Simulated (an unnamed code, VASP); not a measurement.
Timings for SrMg5: r²SCAN and more

The system is a crystal of composition SrMg5. A run at the r²SCAN+SOC level (6 atoms, 7×7×2 k mesh) finished in 6.4 min in the unnamed code, on 2 threads of an Intel Xeon Platinum 8175M (Skylake).

Cell: 6 atoms, space group P-6m2, edges of 3.522, 3.522 and 15.377 Å, angles of 90°, 90° and 120°, 27.53 Å³ per atom. Single points with forces and stress, run with VASP 6.6.1. Settings: plane waves to 520 eV with PAW (Mg, Sr_sv); no spin polarisation.

Method  k mesh  Gap (eV)  Pressure (GPa)  Largest force (eV/Å)  Hardware                                                 Notes
LDA     8×8×2   none      −1.8            0.151                 1 MPI rank, Intel Xeon Platinum 8488C (Sapphire Rapids)
PBE     9×9×2   none      0.3             0.092                 1 MPI rank, Intel Xeon Platinum 8259CL (Cascade Lake)    also fields on a grid

The cell is the same as above. Single point with forces, stress and fields on a grid, run with the unnamed code. Settings: plane waves to 420 eV with PAW; a 9×9×2 k mesh; no spin polarisation. RPBE took 16 s on 2 threads of an Intel Xeon Platinum 8259CL (Cascade Lake). Result: no gap, pressure 1.4 GPa, largest force 0.104 eV/Å.

Another cell: 6 atoms, space group P1, edges of 3.522, 3.522 and 15.377 Å, angles of 90°, 90° and 120°, 27.53 Å³ per atom. Single point with forces, stress, bands on a path and band characters, computed with the unnamed code. Settings: plane waves to 500 eV with fully relativistic PAW; a 7×7×2 k mesh; noncollinear spin. r²SCAN+SOC took 6.4 min on 2 threads of an Intel Xeon Platinum 8175M (Skylake). Result: no gap, pressure 0.2 GPa, largest force 0.710 eV/Å.

The forces show that the atoms are well away from equilibrium.

The r²SCAN+SOC run was launched with:
    dft run input.yaml --threads 2 --pin off --max-ram 5632MiB --backend cpu --events-out ev --progress --plain --runs-dir out

Times are wall-clock times, each measured once on a shared host, where other jobs can slow it. The times of the unnamed code are those of a development build of December 2026. With spin, its times can include a search for a lower state. The results hold for the settings shown, and need not be converged.
